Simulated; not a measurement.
What PBE and PBE0 cost for Cd6S5

Cd6S5 has 11 atoms, and is taken here as neutral and with spin multiplicity 3, which need not be its ground state. A run at the PBE0-D4/def2-SVP level (276 basis functions) took 43 s, on 4 threads of an Arm Neoverse V1. Every run below took under five minutes.

Neighbour distances: Cd–Cd 2.92 to 3.52 Å, Cd–S 2.37 to 3.08 Å, S–S 2.13 to 2.14 Å. Single points, computed with an electronic-structure code. Settings: def2-SVP (276 functions); unrestricted; no search from other starts; core potential. Each run used 4 threads of an Arm Neoverse V1.

Method     Energy (hartree)  Wall time  Notes
PBE-D4     −2996.12645       25 s       started from an earlier run
r²SCAN-D4  −2997.15082       63 s       started from an earlier run
PBE0-D4    −2996.21113       43 s

No ratio to PBE-D4 is drawn for r²SCAN-D4 or PBE0-D4, because of different settings or a start from an earlier run.

The PBE0-D4 run was launched with:
    dft run in.yaml --threads 4 --pin off --events-out ev --progress --plain --max-ram 6963MiB

Times are wall-clock times, each measured once on a shared host, where other jobs can slow it. The times of the program are those of a development build of December 2026. Results belong to these settings; their convergence is not shown here.
